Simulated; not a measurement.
# MoSi2: results and run times by method

MoSi2 has 3 atoms, and is taken here as neutral and with spin multiplicity 1. A run at the CCSD(T)/def2-TZVPD level (126 basis functions) finished in 9.0 s, on 4 threads of an Arm Neoverse V1, building on an earlier run.

Neighbour distances: Mo–Si 2.21 Å, Si–Si 2.43 Å. Single points, run with an electronic-structure code. Settings: no search from other starts. Each one ran with 4 threads of an Arm Neoverse V1.

| Method | Basis | Energy (hartree) | Correlation energy (hartree) | HOMO–LUMO gap (eV) | Wall time | Notes |
| --- | --- | --- | --- | --- | --- | --- |
| PBE-D4 | def2-TZVP (114 functions) | −646.84235 | – | 0.46 | 1.4 s | core potential; started from an earlier run |
| B97M-V | def2-TZVP (114 functions) | −646.93661 | – | 1.08 | 5.0 s | core potential; started from an earlier run |
| r²SCAN-D4 | def2-TZVP (114 functions) | −647.06479 | – | 0.96 | 2.9 s | core potential; started from an earlier run |
| HF | STO-3G (45 functions) | −4506.87714 | – | 9.71 | 0.75 s |  |
| B3LYP-D4 | def2-TZVP (114 functions) | −647.14769 | – | 2.22 | 2.2 s | core potential; started from an earlier run |
| LC-ωPBE | def2-TZVP (114 functions) | −646.83940 | – | 7.48 | 3.0 s | core potential; started from an earlier run |
| ωB97X-V | def2-TZVP (114 functions) | −646.90957 | – | 7.07 | 12 s | core potential; started from an earlier run |
| PBE-QIDH | def2-TZVP (114 functions) | −646.56258 | – | – | 3.2 s | 10 frozen orbitals; core potential; started from an earlier run |
| MP2 | def2-TZVP (114 functions) | −645.91731 | −0.68718 | – | 1.8 s | 10 frozen orbitals; core potential; started from an earlier run |
| RPA@PBE | def2-TZVP (114 functions) | −646.15455 | −0.97756 | – | 6.0 s | 10 frozen orbitals; core potential; started from an earlier run |
| CCSD(T) | def2-TZVPD (126 functions) | −645.92802 | −0.69758 | – | 9.0 s | 10 frozen orbitals; core potential; started from an earlier run |

No ratio to PBE-D4/def2-TZVP is drawn for the higher levels, because of different settings or a start from an earlier run. The T1 diagnostic reaches 0.064, so coupled cluster is less dependable here than usual.

The CCSD(T)/def2-TZVPD run was launched with `dft run in.yaml --threads 4 --pin off --events-out ev --progress --plain --max-ram 3916MiB`.

Each time is the wall time of a single run on a host shared with other jobs, which makes it rough. The times of the program are those of a development build of December 2026. Results belong to these settings; their convergence is not shown here.
